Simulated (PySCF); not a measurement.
# Timings for C6H15N: HSE06 and PBE0

C6H15N (SMILES CC(C)(C)CCN) has 22 atoms, and is taken here as neutral and with spin multiplicity 1. An NMR calculation at the PBE0/pcSseg-1 level (194 basis functions) needed 50 s in PySCF, on 1 thread of an Arm Neoverse N1.

Neighbour distances: C–N 1.45 Å, C–C 1.53 to 1.54 Å, N–H 1.02 Å, C–H 1.09 to 1.10 Å. NMR calculations with field gradients, run with PySCF 2.14.0 (with in-house routines). Settings: density fitting. Hardware for each run: 1 thread of an Arm Neoverse N1.

| Method | Basis | Mean C shielding (ppm) | Mean H shielding (ppm) | HOMO–LUMO gap (eV) | Wall time |
| --- | --- | --- | --- | --- | --- |
| HSE06 | STO-3G (50 functions) | 204.1 | 32.29 | 12.52 | 25 s |
| PBE0 | pcSseg-1 (194 functions) | 148.9 | 30.58 | 7.87 | 50 s |

No ratio is drawn from the two times, since the runs differ in settings.

Times are wall-clock times, each measured once on a shared host, where other jobs can slow it. Results belong to these settings; their convergence is not shown here.
